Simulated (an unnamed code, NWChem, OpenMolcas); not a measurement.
What PBE and CCSD(T) cost for C2H5Al

C2H5Al has 8 atoms, and is taken here with a charge of −1 and with spin multiplicity 2. A run at the CCSD(T)/def2-SVPD level (104 basis functions) needed 67 s in the unnamed code, on 1 thread of an Arm Neoverse V2.

Neighbour distances: Al–C 1.94 Å, C–C 1.34 Å, Al–H 1.59 Å, C–H 1.09 Å. Single points, run with the unnamed code. Settings: def2-SVPD (104 functions); unrestricted. Hardware for each run: 1 thread of an Arm Neoverse V2.

Method   Energy (hartree)  Correlation energy (hartree)  Wall time  Notes
PBE      −321.21947        –                             12 s
revPBE   −321.39748        –                             14 s
r²SCAN   −321.39517        –                             26 s
HF       −320.36811        –                             6.9 s
B3LYP    −321.50105        –                             16 s
PBE0     −321.25532        –                             17 s
ωB97M-V  −321.39503        –                             2.1 min
B2PLYP   −321.25291        –                             16 s       7 frozen orbitals
MP2      −320.72686        −0.35875                      6.6 s      7 frozen orbitals
CCSD(T)  −320.79022        −0.42211                      67 s       7 frozen orbitals

No ratio to PBE is drawn for the higher levels, because of different settings or searches for a lower state. The highest filled level lies above zero in at least one run, where the extra charge is then held only by the finite basis. MP2 gives 85 % of the correlation energy of CCSD(T).

The geometry is the same as above. Single points, computed with OpenMolcas 26.06. Settings: def2-SVPD (104 functions); unrestricted. Each run used 1 thread of an Arm Neoverse V2.

Method  Energy (hartree)
PBE     −321.21947
r²SCAN  −321.39517
HF      −320.36811
PBE0    −321.25532

The highest filled level lies above zero in at least one run, where the extra charge is then held only by the finite basis.

The geometry is the same as above. Single points, run with NWChem 7.3.0. Settings: def2-SVPD (104 functions); unrestricted. Each run used 1 thread of an Intel Xeon Platinum 8259CL (Cascade Lake).

Method  Energy (hartree)  Correlation energy (hartree)  Notes
SVWN5   −319.66043        –
PBE0    −321.25532        –
MP2     −320.72686        −0.35875                      7 frozen orbitals

The highest filled level lies above zero in at least one run, where the extra charge is then held only by the finite basis.

The CCSD(T) run was launched with:
    dft run in.yaml --threads 1 --pin off --max-ram 3480MiB --events-out events.jsonl --progress --plain --runs-dir runs

Each time is the wall time of a single run on a shared host, where other jobs can slow it. The times of the unnamed code are those of a development build of December 2026. Unless noted, its times include a search for a lower state from other starts. Results belong to these settings; their convergence is not shown here.
